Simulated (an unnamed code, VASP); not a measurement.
# What r²SCAN cost for BeTeO4

The system is a crystal of composition BeTeO4. A relaxation of cell and atoms at the r²SCAN+rVV10 level (6 atoms, 6×6×8 k mesh) needed 49 min in VASP, with 1 MPI rank on an Intel Xeon.

Starting cell: 6 atoms, space group Cmmm, edges of 4.384, 4.384 and 2.981 Å, angles of 90°, 90° and 93.3°, 9.53 Å³ per atom. Relaxation of cell and atoms, run with VASP 6.6.1. Settings: plane waves to 660 eV with PAW (Be, O, Te); a 6×6×8 k mesh; no spin polarisation. r²SCAN+rVV10 took 49 min with 1 MPI rank on an Intel Xeon. Result: relaxed volume 9.37 Å³/atom, gap 1.71 eV.

The time of r²SCAN+rVV10 includes a first relaxation with PBE, which took 6.3 min.

Starting cell: 6 atoms, space group Cmmm, edges of 4.764, 4.764 and 3.192 Å, angles of 90°, 90° and 91.4°, 12.07 Å³ per atom. Relaxation of cell and atoms, computed with the unnamed code. Settings: plane waves to 420 eV with PAW; a 4×4×6 k mesh; no spin polarisation. PBEsol result: relaxed volume 9.53 Å³/atom, gap 0.89 eV.

Each step of the r²SCAN+rVV10 run was launched with `mpirun -np 1 vasp_std > vasp.out`.

Each time is the wall time of a single run on a shared host, where other jobs can slow it. The unnamed code was a development build of December 2026. Gaps are read on the k mesh, which can miss the band edges. Results belong to these settings; their convergence is not shown here.
